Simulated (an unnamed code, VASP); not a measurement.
# The cost of calculations on Cs2MgH4

The system is a crystal of composition Cs2MgH4. A relaxation of cell and atoms at the r²SCAN+rVV10 level (7 atoms, 8×8×8 k mesh) needed 37 s in the unnamed code, on 4 threads of an Arm Neoverse V1.

Starting cell: 7 atoms, space group I4/mmm, edges of 7.898 Å, angles of 148.9°, 148.9° and 44.6°, 18.75 Å³ per atom. Relaxation of cell and atoms, run with the unnamed code. Settings: plane waves to 500 eV with PAW; an 8×8×8 k mesh; no spin polarisation. r²SCAN+rVV10 took 37 s on 4 threads of an Arm Neoverse V1. Result: relaxed volume 18.88 Å³/atom, gap 3.54 eV.

Another cell: 7 atoms, space group I4/mmm, edges of 7.970 Å, angles of 148.6°, 148.6° and 45°, 19.57 Å³ per atom. Single point with forces, stress and fields on a grid, computed with VASP 6.6.1. Settings: plane waves to 600 eV with PAW (Cs_sv, H, Mg); a 6×6×6 k mesh; no spin polarisation; PBE. Result: gap 3.19 eV, pressure 0.4 GPa, largest force 0.291 eV/Å.

The r²SCAN+rVV10 run was launched with `dft run input.yaml --threads 4 --pin off --max-ram 4608MiB --backend cpu --events-out ev --progress --plain --runs-dir out`.

Each time is the wall time of a single run on a host shared with other jobs, which makes it rough. The unnamed code was a development build of December 2026, and later builds may differ in speed. Gaps are read on the k mesh, which can miss the band edges. The results hold for the settings shown, and need not be converged.
